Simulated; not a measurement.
# C2NSi at 2 levels of theory: results, times and hardware

C2NSi (SMILES N#CC#[Si+]) has 4 atoms, and is taken here with a charge of +1 and with spin multiplicity 3, which need not be its ground state. A run at the CCSD(T)/def2-TZVPP level (135 basis functions) finished in 17 s, on 2 threads of an Arm Neoverse V1.

Neighbour distances: Si–C 1.79 Å, C–N 1.20 Å, C–C 1.31 Å. Single points, run with an electronic-structure code. Settings: unrestricted. Hardware for each run: 2 threads of an Arm Neoverse V1.

| Method | Basis | Energy (hartree) | Correlation energy (hartree) | Wall time | Notes |
| --- | --- | --- | --- | --- | --- |
| PBE0 | def2-TZVPD (154 functions) | −419.75385 | – | 8.7 s | also forces |
| CCSD(T) | def2-TZVPP (135 functions) | −419.31065 | −0.53448 | 17 s | 8 frozen orbitals |

No cost ratio is given, since the runs differ in settings. ⟨S²⟩ of the unrestricted determinant reaches 2.41, against 2.00 for a pure spin state. The T1 diagnostic reaches 0.049, so coupled cluster is less dependable here than usual.

The CCSD(T)/def2-TZVPP run was launched with `dft run input.yaml --threads 2 --pin off --max-ram 4350MiB --events-out events.jsonl --progress --plain --runs-dir runs`.

Each time is the wall time of a single run on a shared host, where other jobs can slow it. The times of the program are those of a development build of December 2026. Unless noted, its times include a search for a lower state from other starts. The results hold for the settings shown, and need not be converged.
